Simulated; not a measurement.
# BSiH2ClF: results and run times by method

BSiH2ClF has 6 atoms, and is taken here with a charge of +1 and with spin multiplicity 1. A run at the CCSD(T)/def2-TZVPP level (174 basis functions) took 65 s, on 2 threads of an Arm Neoverse N1.

Neighbour distances include: Si–Cl 2.00 Å, B–Si 1.93 Å, B–F 1.49 Å, Si–H 1.48 Å. Single points, run with an electronic-structure code. Settings: def2-TZVPP (174 functions). Hardware for each run: 2 threads of an Arm Neoverse N1.
- PBE-D4: 3.5 s; energy −874.78878 hartree
- r²SCAN-D4: 6.5 s; energy −875.13683 hartree
- B3LYP-D4: 4.2 s; energy −875.29739 hartree
- PBE0-D4: 4.2 s; energy −874.84865 hartree, HOMO–LUMO gap 3.24 eV
- ωB97M-V: 15 s; energy −875.17006 hartree
- CCSD(T) (12 frozen orbitals): 65 s; energy −874.10407 hartree, correlation energy −0.70845 hartree

With matching settings and hardware, r²SCAN-D4 took about 1.9 times as long as PBE-D4, ωB97M-V about 4.2 times and CCSD(T) about 19 times.

The CCSD(T) run was launched with `dft run in.yaml --threads 2 --pin off --events-out ev --progress --plain --max-ram 4352MiB`.

Each time is the wall time of a single run on a host shared with other jobs, which makes it rough. The times of the program are those of a development build of December 2026. Unless noted, its times include a search for a lower state from other starts. The results hold for the settings shown, and need not be converged.
